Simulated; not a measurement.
What HF and r²SCAN cost for Si2SbHBrF

Si2SbHBrF (SMILES F[SiH]=[Si]=[Sb][Br]) has 6 atoms, and is taken here as neutral and with spin multiplicity 1. A run at the r²SCAN-D4/def2-SVP level (113 basis functions) needed 1.3 s, on 2 threads of an Intel Xeon 6975P-C (Granite Rapids). Every run below took under ten seconds.

Neighbour distances include: Sb–Br 2.64 Å, Si–Sb 2.49 Å, Si–Si 2.28 Å, Si–F 1.64 Å. Single points, computed with an electronic-structure code. Each one ran with 2 threads of an Intel Xeon 6975P-C (Granite Rapids).

Method     Basis                     Energy (hartree)  HOMO–LUMO gap (eV)  Wall time  Notes
r²SCAN-D4  def2-SVP (113 functions)  −3493.26352       1.09                1.3 s      no search from other starts; core potential
HF         STO-3G (69 functions)     −9465.78529       –                   0.96 s

No ratio is drawn from the two times, since the runs differ in settings.

The r²SCAN-D4/def2-SVP run was launched with:
    dft run input.yaml --threads 2 --pin off --max-ram 4350MiB --events-out events.jsonl --progress --plain --runs-dir runs

Each time is the wall time of a single run on a host shared with other jobs, which makes it rough. The program was a development build of December 2026, and later builds may differ in speed. Unless noted, its times include a search for a lower state from other starts. The results hold for the settings shown, and need not be converged.
